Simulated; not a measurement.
What LDA and CCSD(T) cost for C2H4AlN

C2H4AlN has 8 atoms, and is taken here as neutral and with spin multiplicity 1. A run at the CCSD(T)/def2-TZVPP level (191 basis functions) needed 46 s, on 2 threads of an Arm Neoverse V1. Every run below took under a minute.

Neighbour distances include: Al–N 2.37 Å, Al–C 1.95 to 1.97 Å, C–N 1.28 to 1.48 Å, Al–H 1.60 Å. Single points, computed with an electronic-structure code. Each run used 2 threads of an Arm Neoverse V1.

Method        Basis                       Energy (hartree)  Correlation energy (hartree)  HOMO–LUMO gap (eV)  Dipole (D)  Wall time  Notes
LDA           def2-TZVPP (191 functions)  −373.55799        –                             2.22                –           1.3 s
BLYP-D4       def2-TZVPP (191 functions)  −375.75596        –                             2.36                –           2.4 s
B97M-V        def2-TZVPP (191 functions)  −375.72492        –                             2.81                –           9.0 s
r²SCAN-D4     def2-TZVPP (191 functions)  −375.68077        –                             2.74                1.55        4.9 s      also forces
CAM-B3LYP-D4  def2-TZVPP (191 functions)  −375.72590        –                             6.72                –           3.5 s
HSE06-D4      def2-TZVPP (191 functions)  −375.50258        –                             3.64                –           3.1 s
PBE0-D4       def2-TZVPP (191 functions)  −375.51611        –                             4.41                –           2.8 s
PBE-QIDH      def2-TZVPP (191 functions)  −375.39901        –                             –                   –           5.5 s      8 frozen orbitals
MP2           def2-QZVPP (361 functions)  −375.06654        −0.63761                      –                   –           21 s       8 frozen orbitals
RPA@PBE       def2-TZVPP (191 functions)  −375.36142        −0.99092                      –                   –           4.8 s      8 frozen orbitals
CCSD(T)       def2-TZVPP (191 functions)  −375.07019        −0.65434                      –                   –           46 s       8 frozen orbitals

On like hardware and at like settings, PBE-QIDH/def2-TZVPP took about 4.2 times as long as LDA/def2-TZVPP, RPA@PBE/def2-TZVPP about 3.7 times and CCSD(T)/def2-TZVPP about 35 times. No ratio to LDA/def2-TZVPP is drawn for r²SCAN-D4/def2-TZVPP or MP2/def2-QZVPP, since the runs differ in settings.

The CCSD(T)/def2-TZVPP run was launched with:
    dft run in.yaml --threads 2 --pin off --events-out ev --progress --plain --max-ram 4352MiB

Each time is the wall time of a single run on a host shared with other jobs, which makes it rough. The times of the program are those of a development build of December 2026. Unless noted, its times include a search for a lower state from other starts. The results hold for the settings shown, and need not be converged.
